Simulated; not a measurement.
How long does MP2 take for NaLiF?

NaLiF has 3 atoms, and is taken here with a charge of +1 and with spin multiplicity 1. A run at the MP2/def2-TZVPD level took 0.87 s, on 1 thread of an Intel Xeon 6975P-C (Granite Rapids). Every run below took under ten seconds.

Neighbour distances: Li–F 2.06 Å. No bond of normal length joins Na and LiF, which come within 2.89 Å. Single points with forces, computed with an electronic-structure code. Settings: def2-TZVPD.

Method  Energy (hartree)  Correlation energy (hartree)  Wall time  Hardware
HF      −268.68882        –                             1.1 s      1 thread, Arm Neoverse N1
MP2     −269.16224        −0.47341                      0.87 s     1 thread, Intel Xeon 6975P-C (Granite Rapids)

No cost ratio is given, since the runs differ in hardware.

Another geometry was used too. Neighbour distances: Li–F 2.03 Å. No bond of normal length joins Na and LiF, which come within 3.64 Å. Single point with forces, run with an electronic-structure code. Settings: def2-TZVPD. PBE0-D4 took 1.3 s on 1 thread of an Intel Xeon Platinum 8375C (Ice Lake). Result: energy −269.34828 hartree.

The MP2 run was launched with:
    dft run input.yaml --threads 1 --pin off --max-ram 2560MiB --backend cpu --events-out ev --progress --plain --runs-dir out

Times are wall-clock times, each measured once on a host shared with other jobs, which makes it rough. The program was a development build of December 2026, and later builds may differ in speed. Unless noted, its times include a search for a lower state from other starts. The results hold for the settings shown, and need not be converged.
